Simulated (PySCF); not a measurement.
# CCl2FNOSi at 5 levels of theory: results, times and hardware

CCl2FNOSi (SMILES O=C=N[Si](F)(Cl)Cl) has 7 atoms, and is taken here as neutral and with spin multiplicity 1. A run at the CCSD(T)/pcseg-1 level (110 basis functions) took 83 s in PySCF, on 1 thread of an Intel Xeon at 2.7 GHz. Every run below took under five minutes.

Neighbour distances include: Si–Cl 2.02 Å, Si–F 1.57 Å, Si–N 1.68 Å, C–O 1.16 Å. Single points, run with PySCF 2.14.0. Each run used 1 thread of an Intel Xeon at 2.7 GHz.

| Method | Basis | Energy (hartree) | Correlation energy (hartree) | HOMO–LUMO gap (eV) | Dipole (D) | Wall time | Notes |
| --- | --- | --- | --- | --- | --- | --- | --- |
| PBE | 6-31G** (110 functions) | −1477.16315 | – | 6.63 | 0.25 | 62 s | also forces |
| HF | def2-SVP (110 functions) | −1474.18424 | – | 16.87 | 0.53 | 11 s | also forces |
| B3LYP | 6-31G* (110 functions) | −1478.00198 | – | 8.57 | 0.24 | 58 s | also forces |
| PBE0 | def2-SVP (110 functions) | −1476.74704 | – | 9.22 | 0.43 | 43 s | also forces |
| CCSD(T) | pcseg-1 (110 functions) | −1475.64103 | −1.03084 | – | – | 83 s | 19 frozen orbitals |

At the same numerical settings on the same kind of machine, PBE0/def2-SVP took about 3.8 times as long as HF/def2-SVP. No ratio to HF/def2-SVP is drawn for B3LYP/6-31G* or CCSD(T)/pcseg-1, since the runs differ in settings.

The CCSD(T)/pcseg-1 run was launched with `OMP_NUM_THREADS=1 python input.py`.

Each time is the wall time of a single run on a shared host, where other jobs can slow it. Results belong to these settings; their convergence is not shown here.
